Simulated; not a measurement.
# GaAlSiH3Cl: results and run times by method

GaAlSiH3Cl has 7 atoms, and is taken here as neutral and with spin multiplicity 1. A run at the r²SCAN-D4/def2-SVP level (101 basis functions) finished in 6.3 s, on 1 thread of an Intel Xeon at 2.5 GHz (Skylake/Cascade Lake). Every run below took under ten seconds.

Neighbour distances: Ga–Cl 2.40 Å, Al–Cl 2.17 Å, Al–Si 2.67 Å, Al–H 1.56 to 1.65 Å. Single points, computed with an electronic-structure code. Each one ran with 1 thread of an Intel Xeon at 2.5 GHz (Skylake/Cascade Lake).

| Method | Basis | Energy (hartree) | HOMO–LUMO gap (eV) | Wall time | Notes |
| --- | --- | --- | --- | --- | --- |
| r²SCAN-D4 | def2-SVP (101 functions) | −2918.07966 | 0.66 | 6.3 s | no search from other starts |
| HF | STO-3G (48 functions) | −2881.70552 | – | 5.4 s |  |

No cost ratio is given, since the runs differ in settings.

The r²SCAN-D4/def2-SVP run was launched with `dft run input.yaml --threads 1 --pin off --max-ram 2610MiB --events-out events.jsonl --progress --plain --runs-dir runs`.

Times are wall-clock times, each measured once on a host shared with other jobs, which makes it rough. The times of the program are those of a development build of December 2026. Unless noted, its times include a search for a lower state from other starts. Results belong to these settings; their convergence is not shown here.
